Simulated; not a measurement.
# B3PbBr2 at 2 levels of theory: results, times and hardware

The system is a crystal of composition B3PbBr2. A run at the r²SCAN level (12 atoms, 6×6×2 k mesh) finished in 43 s, on 1 thread of an Arm Neoverse V2. Every run below took under five minutes.

Cell: 12 atoms, space group P-3m1, edges of 5.013, 5.013 and 15.769 Å, angles of 90°, 90° and 120°, 28.60 Å³ per atom. Single points with forces and stress, computed with an electronic-structure code. Settings: a 6×6×2 k mesh; no spin polarisation. Each run used 1 thread of an Arm Neoverse V2.

| Method | Basis | Gap (eV) | Pressure (GPa) | Largest force (eV/Å) | Wall time | Notes |
| --- | --- | --- | --- | --- | --- | --- |
| PBE | PAW, 420 eV | none | 0.0 | 0.001 | 2.2 min | also bands on a path, DOS, populations and fields on a grid |
| r²SCAN | PAW, 500 eV | none | −0.5 | 0.039 | 43 s |  |

No ratio is drawn from the two times, since the runs differ in settings.

The r²SCAN run was launched with `dft run input.yaml --threads 1 --pin off --max-ram 2560MiB --backend cpu --events-out ev --progress --plain --runs-dir out`.

Each time is the wall time of a single run on a shared host, where other jobs can slow it. The times of the program are those of a development build of December 2026. Results belong to these settings; their convergence is not shown here.
